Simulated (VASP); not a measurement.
# GaSb2: results and run times by method

The system is a crystal of composition GaSb2. A run at the r²SCAN level (3 atoms, 18×18×6 k mesh) took 9.7 min in VASP, with 1 MPI rank on an Intel Xeon.

Cell: 3 atoms, space group P-3m1, edges of 3.390, 3.390 and 7.814 Å, angles of 90°, 90° and 120°, 25.92 Å³ per atom. Single points with forces and stress, run with VASP 6.6.1. Settings: an 18×18×6 k mesh; no spin polarisation.
- PBE (plane waves to 520 eV with PAW (Ga_d, Sb)): 94 s with 1 MPI rank on an Intel Xeon 6975P-C (Granite Rapids); no gap, pressure 0.0 GPa, largest force 0.005 eV/Å
- r²SCAN (plane waves to 550 eV with PAW (Ga_d, Sb)): 9.7 min with 1 MPI rank on an Intel Xeon; no gap, pressure −1.2 GPa, largest force 0.380 eV/Å

No ratio is drawn from the two times, since the runs differ in hardware and settings. The time of r²SCAN includes a first step with PBE, which took 2.2 min. A busy host probably lengthened the run of PBE.

Each step of the r²SCAN run was launched with `mpirun -np 1 vasp_std > vasp.out`.

Times are wall-clock times, each measured once on a shared host, where other jobs can slow it. Results belong to these settings; their convergence is not shown here.
